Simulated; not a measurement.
Timings for CH5AlB: PBE, CCSD(T) and more

CH5AlB has 8 atoms, and is taken here as neutral and with spin multiplicity 2. A run at the CCSD(T)/def2-TZVPP level (174 basis functions) took 3.1 min, on 2 threads of an Intel Xeon Platinum 8175M (Skylake). Every run below took under five minutes.

Neighbour distances: Al–B 2.08 Å, Al–H 1.60 Å, C–H 1.09 Å. No bond of normal length joins AlBH and CH4, which come within 2.85 Å. Single points, run with an electronic-structure code. Settings: def2-TZVPP (174 functions); unrestricted. Each run used 2 threads of an Intel Xeon Platinum 8175M (Skylake).

Method     Energy (hartree)  Correlation energy (hartree)  Wall time  Notes
PBE-D4     −307.97973        –                             29 s
r²SCAN-D4  −308.15060        –                             45 s
B3LYP-D4   −308.26084        –                             37 s
PBE0-D4    −308.01535        –                             37 s
ωB97M-V    −308.14236        –                             48 s
CCSD(T)    −307.61746        −0.37092                      3.1 min    7 frozen orbitals

No ratio to PBE-D4 is drawn for the higher levels, because of different settings or searches for a lower state. ⟨S²⟩ of the unrestricted determinant reaches 1.67, against 0.75 for a pure spin state. The T1 diagnostic reaches 0.052, so coupled cluster is less dependable here than usual.

The CCSD(T) run was launched with:
    dft run in.yaml --threads 2 --pin off --events-out ev --progress --plain --max-ram 4352MiB

Each time is the wall time of a single run on a shared host, where other jobs can slow it. The times of the program are those of a development build of December 2026. Unless noted, its times include a search for a lower state from other starts. Results belong to these settings; their convergence is not shown here.
